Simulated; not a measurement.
# How long does PBE0 take for NbOF3?

NbOF3 has 5 atoms, and is taken here with a charge of +1 and with spin multiplicity 2. A run at the PBE0/def2-TZVPD level (200 basis functions) took 3.1 min, on 2 threads of an Arm Neoverse V2.

Neighbour distances: Nb–F 1.86 Å, Nb–O 1.68 Å. Single point, run with an electronic-structure code. Settings: def2-SVPD (126 functions); unrestricted; core potential. r²SCANh took 96 s on 4 threads of an Arm Neoverse V1. Result: energy −431.08905 hartree.

Neighbour distances: Nb–F 1.86 Å, Nb–O 1.68 Å. Single point, computed with an electronic-structure code. Settings: def2-TZVPD (200 functions); unrestricted; core potential. PBE0 took 3.1 min on 2 threads of an Arm Neoverse V2. Result: energy −431.33126 hartree.

The PBE0/def2-TZVPD run was launched with `dft run input.yaml --threads 2 --pin off --max-ram 5220MiB --events-out events.jsonl --progress --plain --runs-dir runs`.

Each time is the wall time of a single run on a shared host, where other jobs can slow it. The program was a development build of December 2026, and later builds may differ in speed. Unless noted, its times include a search for a lower state from other starts. Results belong to these settings; their convergence is not shown here.
